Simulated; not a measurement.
# The cost of calculations on In5As6H18

In5As6H18 has 29 atoms, and is taken here as neutral and with spin multiplicity 2. A run at the PBE0-D4/def2-TZVP level (646 basis functions) finished in 20 s, on one NVIDIA H100 GPU and 2 threads of an AMD EPYC 7R13 (Zen 3). Every run below took under a minute.

Neighbour distances: In–As 2.62 to 2.79 Å, In–H 1.71 to 1.72 Å, As–H 1.51 to 1.52 Å. Single points, run with an electronic-structure code. Settings: def2-TZVP (646 functions); unrestricted; no search from other starts; density fitting; core potential. Each run used one NVIDIA H100 GPU and 2 threads of an AMD EPYC 7R13 (Zen 3).

| Method | Energy (hartree) | Wall time | Notes |
| --- | --- | --- | --- |
| PBE-D4 | −14374.84249 | 13 s | started from an earlier run |
| PBE0-D4 | −14375.24655 | 20 s |  |
| r²SCAN0-D4 | −14376.91403 | 18 s | started from an earlier run |

No ratio to PBE-D4 is drawn for PBE0-D4 or r²SCAN0-D4, because of different settings or a start from an earlier run.

The PBE0-D4 run was launched with `dft run in.yaml --threads 2 --pin off --events-out ev --progress --plain --max-ram 32768MiB --backend cuda --devices 0, --max-vram 18GiB`.

Each time is the wall time of a single run on a shared host, where other jobs can slow it. Other jobs may have used the GPU too. The times of the program are those of a development build of December 2026. The results hold for the settings shown, and need not be converged.
